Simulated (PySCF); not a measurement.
The cost of calculations on C5H4ClN

C5H4ClN (SMILES Clc1ccncc1) has 11 atoms, and is taken here as neutral and with spin multiplicity 1. An NMR calculation at the PBE0/pcSseg-2 level (315 basis functions) took 45 s in PySCF, on 1 thread of an Arm Neoverse V1. Every run below took under five minutes.

Neighbour distances: C–Cl 1.72 Å, C–N 1.33 Å, C–C 1.38 to 1.39 Å, C–H 1.08 to 1.09 Å. NMR calculations, computed with PySCF 2.14.0 (with in-house routines). Settings: pcSseg-2 (315 functions); density fitting. Each run used 1 thread of an Arm Neoverse V1.

Method   Mean C shielding (ppm)  Mean H shielding (ppm)  HOMO–LUMO gap (eV)  Wall time  Notes
KT3      44.8                    23.76                   4.43                62 s
B97-2    38.3                    23.54                   6.30                41 s
PBE0     36.0                    23.35                   6.62                45 s       also field gradients
ωB97X-D  34.7                    23.44                   10.28               56 s

With matching settings and hardware, ωB97X-D took about 0.89 times as long as KT3. A ratio under one can come from fewer iterations or a quieter host. No ratio to KT3 is drawn for PBE0, since the runs differ in settings.

Each time is the wall time of a single run on a host shared with other jobs, which makes it rough. Results belong to these settings; their convergence is not shown here.
